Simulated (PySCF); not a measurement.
# The cost of calculations on LuB4H16

LuB4H16 has 21 atoms, and is taken here with a charge of −1 and with spin multiplicity 1. A run at the B3LYP level (169 basis functions) needed 18 s in PySCF, on 4 threads of an Intel Xeon Platinum 8488C (Sapphire Rapids), building on an earlier run. Every run below took under a minute.

Neighbour distances: Lu–B 2.45 to 2.47 Å, Lu–H 2.29 to 2.32 Å, B–H 1.21 to 1.25 Å. Single points with forces, computed with PySCF 2.14.0. Settings: Lu lcecp-1-SVP with ECP60, B def2-SVP, H def2-SVP (169 functions); density fitting; 14 f electrons in the core, outside the multiplicity; started from an earlier run. Each one ran with 4 threads of an Intel Xeon Platinum 8488C (Sapphire Rapids).
- TPSS: 29 s; energy −149.16568 hartree, HOMO–LUMO gap 6.99 eV
- B3LYP: 18 s; energy −149.13162 hartree, HOMO–LUMO gap 8.26 eV

No ratio is drawn from the two times, because of a start from an earlier run.

The B3LYP run was launched with `OMP_NUM_THREADS=4 python run.py`.

Each time is the wall time of a single run on a shared host, where other jobs can slow it. Results belong to these settings; their convergence is not shown here.
